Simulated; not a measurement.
# Timings for CuCd2GaTe4: PBE, HSE06 and more

The system is a crystal of composition CuCd2GaTe4. A run at the HSE06 level (8 atoms, 4×4×4 k mesh) needed 6.5 min, on 4 threads of an Arm Neoverse V2.

Cell: 8 atoms, space group I-42m, edges of 7.748 Å, angles of 132.4°, 132.4° and 69.7°, 31.13 Å³ per atom. Single points with forces, stress and bands on a path, run with an electronic-structure code. Settings: no spin polarisation. Each run used 4 threads of an Arm Neoverse V2.

| Method | Basis | k mesh | Gap (eV) | Pressure (GPa) | Largest force (eV/Å) | Wall time | Notes |
| --- | --- | --- | --- | --- | --- | --- | --- |
| PBE | PAW, 420 eV | 6×6×6 | 0.36 | 1.3 | 0.092 | 37 s |  |
| r²SCAN | PAW, 500 eV | 6×6×6 | 0.76 | 0.0 | 0.002 | 42 s | also fields on a grid |
| HSE06 | PAW, 420 eV | 4×4×4 | 1.28 | 0.3 | 0.158 | 6.5 min |  |
| PBE0 | PAW, 420 eV | 4×4×4 | 1.87 | 0.1 | 0.172 | 6.5 min |  |

No ratio to PBE is drawn for r²SCAN, HSE06 or PBE0, since the runs differ in settings.

Starting cell: 8 atoms, space group I-42m, edges of 7.822 Å, angles of 132.3°, 132.3° and 69.7°, 32.08 Å³ per atom. Relaxation of cell and atoms, run with an electronic-structure code. Settings: plane waves to 500 eV with PAW; a 6×6×6 k mesh; no spin polarisation. r²SCAN took 2.2 min on 4 threads of an Arm Neoverse V2. Result: relaxed volume 31.13 Å³/atom, gap 0.76 eV.

The HSE06 run was launched with `dft run input.yaml --threads 4 --pin off --max-ram 5529MiB --backend cpu --events-out ev --progress --plain --runs-dir out`.

Each time is the wall time of a single run on a host shared with other jobs, which makes it rough. The times of the program are those of a development build of December 2026. Gaps are read on the k mesh, which can miss the band edges. Results belong to these settings; their convergence is not shown here.
